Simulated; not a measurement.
# How long does PBE0 take for C3H2Ca?

C3H2Ca (SMILES [C+]1=[C]2[CH2][Ca-]12) has 6 atoms, and is taken here as neutral and with spin multiplicity 3, which need not be its ground state. A run at the PBE0/def2-TZVPD level (165 basis functions) took 11 s, on 1 thread of an Arm Neoverse V1. Every run below took under a minute.

Neighbour distances: Ca–C 2.23 to 2.46 Å, C–C 1.27 to 1.43 Å, C–H 1.10 Å. Single point, run with an electronic-structure code. Settings: def2-TZVPD (165 functions); unrestricted. PBE0 took 11 s on 1 thread of an Arm Neoverse V1. Result: energy −792.66630 hartree.

Another geometry was used too. Neighbour distances: Ca–C 2.38 to 2.47 Å, C–C 1.23 to 1.43 Å, C–H 1.09 Å. Single point, run with an electronic-structure code. Settings: def2-SVP (76 functions); unrestricted; no search from other starts. r²SCAN-D4 took 6.0 s on 1 thread of an Arm Neoverse V1. Result: energy −792.67135 hartree.

The PBE0/def2-TZVPD run was launched with `dft run input.yaml --threads 1 --pin off --max-ram 2610MiB --events-out events.jsonl --progress --plain --runs-dir runs`.

Times are wall-clock times, each measured once on a host shared with other jobs, which makes it rough. The program was a development build of December 2026, and later builds may differ in speed. Unless noted, its times include a search for a lower state from other starts. The results hold for the settings shown, and need not be converged.
